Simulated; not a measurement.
# The cost of calculations on Na31NbF31

The system is a supercell of composition Na31NbF31. A run at the HSE06 level (63 atoms, 1×1×1 shifted k mesh) took 36 s, on one NVIDIA GB300 GPU and 8 threads of an Arm Neoverse V2. Every run below took under a minute.

Cell: 63 atoms, edges of 9.260 Å, angles of 90°, 12.60 Å³ per atom. Single point with forces, populations and analysis of states, run with an electronic-structure code. Settings: plane waves to 420 eV with PAW; a 1×1×1 shifted k mesh; spin-polarised; symmetry off. HSE06 took 36 s on one NVIDIA GB300 GPU and 8 threads of an Arm Neoverse V2. Result: gap 1.67 eV, largest force 0.124 eV/Å, net moment 3.00 μB.

Starting cell: 63 atoms, edges of 9.260 Å, angles of 90°, 12.60 Å³ per atom. Its atoms' positions may differ from those above. Relaxation of the atoms, run with an electronic-structure code. Further output: populations. Settings: plane waves to 420 eV with PAW; a 1×1×1 shifted k mesh; spin-polarised; symmetry off. PBEsol took 11 s on one NVIDIA GB300 GPU and 8 threads of an Arm Neoverse V2. Result: gap 1.16 eV, net moment 3.00 μB.

The HSE06 run was launched with `dft run in.yaml --threads 8 --pin off --max-ram 118750MiB --runs-dir r --events-out ev --progress --plain --backend cuda --devices 0,`.

Times are wall-clock times, each measured once on a shared host, where other jobs can slow it. Other jobs may have used the GPU too. The times of the program are those of a development build of December 2026. With spin, its times can include a search for a lower state. Gaps lie between the cell's highest filled and lowest empty level on the k mesh. Results belong to these settings; their convergence is not shown here.
